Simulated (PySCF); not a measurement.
# CH6AlBClGa: results and run times by method

CH6AlBClGa has 11 atoms, and is taken here as neutral and with spin multiplicity 1. A run at the CCSD/6-31G** level (126 basis functions) needed 1.7 min in PySCF, on 1 thread of an Intel Xeon at 2.7 GHz. Every run below took under five minutes.

Neighbour distances include: Ga–Cl 2.08 Å, Ga–Al 2.95 Å, Ga–C 2.11 Å, Ga–B 2.49 Å. Single points, run with PySCF 2.14.0. Hardware for each run: 1 thread of an Intel Xeon at 2.7 GHz.
- PBE (3-21G, 78 functions; also forces): 40 s; energy −2679.91290 hartree, HOMO–LUMO gap 2.05 eV, dipole 2.31 D
- r²SCAN (cc-pVDZ, 121 functions; also forces): 2.3 min; energy −2693.88424 hartree, HOMO–LUMO gap 2.39 eV, dipole 2.19 D
- HF (def2-SVP, 126 functions; also forces): 35 s; energy −2690.17430 hartree, HOMO–LUMO gap 9.74 eV, dipole 2.50 D
- B3LYP (6-31G*, 115 functions; Cartesian functions; also forces): 92 s; energy −2693.81224 hartree, HOMO–LUMO gap 3.60 eV, dipole 2.38 D
- PBE0 (def2-SVP, 126 functions; also forces): 99 s; energy −2692.90707 hartree, HOMO–LUMO gap 3.94 eV, dipole 2.13 D
- CCSD (6-31G**, 126 functions; 21 frozen orbitals): 1.7 min; energy −2691.08367 hartree, correlation energy −0.70667 hartree

No ratio to PBE/3-21G is drawn for the higher levels, since the runs differ in settings.

The CCSD/6-31G** run was launched with `OMP_NUM_THREADS=1 python run.py`.

Each time is the wall time of a single run on a host shared with other jobs, which makes it rough. The results hold for the settings shown, and need not be converged.
